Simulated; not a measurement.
# How long does CCSDT(Q) take for BGeF?

BGeF has 3 atoms, and is taken here with a charge of +1 and with spin multiplicity 4, which need not be its ground state. A run at the CCSDT(Q)/cc-pVDZ level (55 basis functions) took 35 s, on 1 thread of an Arm Neoverse V1. Every run below took under a minute.

Neighbour distances: B–Ge 1.97 Å, B–F 1.28 Å. Single points, run with an electronic-structure code.

| Method | Basis | Energy (hartree) | Correlation energy (hartree) | Wall time | Hardware | Notes |
| --- | --- | --- | --- | --- | --- | --- |
| BLYP | cc-pVDZ (55 functions) | −2201.32040 | – | 1.2 s | 1 thread, Arm Neoverse V1 | unrestricted |
| PBE | cc-pVDZ (55 functions) | −2200.82805 | – | 1.4 s | 1 thread, Arm Neoverse V1 | unrestricted |
| r²SCAN | cc-pVDZ (55 functions) | −2201.20704 | – | 4.5 s | 1 thread, Arm Neoverse V1 | unrestricted; also forces |
| HF | cc-pVDZ (55 functions) | −2199.12831 | – | 0.99 s | 1 thread, Arm Neoverse V1 | unrestricted |
| B3LYP | cc-pVDZ (55 functions) | −2201.31378 | – | 2.0 s | 1 thread, Arm Neoverse V1 | unrestricted |
| CAM-B3LYP | cc-pVDZ (55 functions) | −2201.34001 | – | 2.4 s | 1 thread, Arm Neoverse V1 | unrestricted |
| ωB97M-V | cc-pVDZ (55 functions) | −2201.12430 | – | 10 s | 1 thread, Arm Neoverse V1 | unrestricted; also forces |
| B2PLYP | cc-pVDZ (55 functions) | −2200.75963 | – | 4.0 s | 1 thread, Arm Neoverse V1 | 16 frozen orbitals; unrestricted |
| MP2 | cc-pVDZ (55 functions) | −2199.41450 | −0.28619 | 1.2 s | 1 thread, Arm Neoverse V1 | 16 frozen orbitals; unrestricted |
| RPA@PBE | cc-pVDZ (55 functions) | −2199.56130 | −0.47730 | 2.1 s | 1 thread, Arm Neoverse V1 | 16 frozen orbitals; unrestricted |
| CCSD(T) | cc-pVDZ (55 functions) | −2199.44223 | −0.31393 | 1.9 s | 1 thread, Arm Neoverse V1 | 16 frozen orbitals; unrestricted |
| CCSD(T) | def2-TZVPP (110 functions) | −2199.60544 | −0.39533 | 11 s | 1 × NVIDIA H100 + 2 threads, AMD EPYC 7R13 (Zen 3) | 16 frozen orbitals; restricted open-shell |
| CCSDT(Q) | cc-pVDZ (55 functions) | −2199.44438 | −0.31607 | 35 s | 1 thread, Arm Neoverse V1 | 16 frozen orbitals; unrestricted |

No ratio to PBE/cc-pVDZ is drawn for the higher levels, because of different hardware or settings or searches for a lower state. CCSDT(Q)/cc-pVDZ lies 2.15 millihartree below CCSD(T)/cc-pVDZ. A busy host probably lengthened the run of CCSD(T)/def2-TZVPP.

The CCSDT(Q)/cc-pVDZ run was launched with `dft run in.yaml --threads 1 --pin off --events-out ev --progress --plain --max-ram 2393MiB`.

Times are wall-clock times, each measured once on a host shared with other jobs, which makes it rough. Other jobs may have used the GPU too. The times of the program are those of a development build of December 2026. Unless noted, its times include a search for a lower state from other starts. Results belong to these settings; their convergence is not shown here.
